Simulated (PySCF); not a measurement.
Timings for C7H9NO2: X3LYP and PBE0

C7H9NO2 (SMILES CCn1ccc(C(=O)O)c1) has 19 atoms, and is taken here as neutral and with spin multiplicity 1. An NMR calculation at the PBE0/pcSseg-1 level (215 basis functions) finished in 47 s in PySCF, on 1 thread of an Arm Neoverse V1. Every run below took under a minute.

Neighbour distances include: C–O 1.21 to 1.35 Å, C–N 1.35 to 1.44 Å, C–C 1.36 to 1.53 Å, O–H 0.97 Å. NMR calculations, computed with PySCF 2.14.0 (with in-house routines). Settings: pcSseg-1 (215 functions); density fitting. Each run used 1 thread of an Arm Neoverse V1.

Method  Mean C shielding (ppm)  Mean H shielding (ppm)  HOMO–LUMO gap (eV)  Wall time  Notes
PBE0    82.2                    27.42                   6.21                47 s       also field gradients and fields on a grid
X3LYP   76.4                    27.45                   5.86                37 s       continuum solvent, cyclohexane

No ratio is drawn from the two times, since the runs differ in settings.

Each time is the wall time of a single run on a shared host, where other jobs can slow it. Results belong to these settings; their convergence is not shown here.
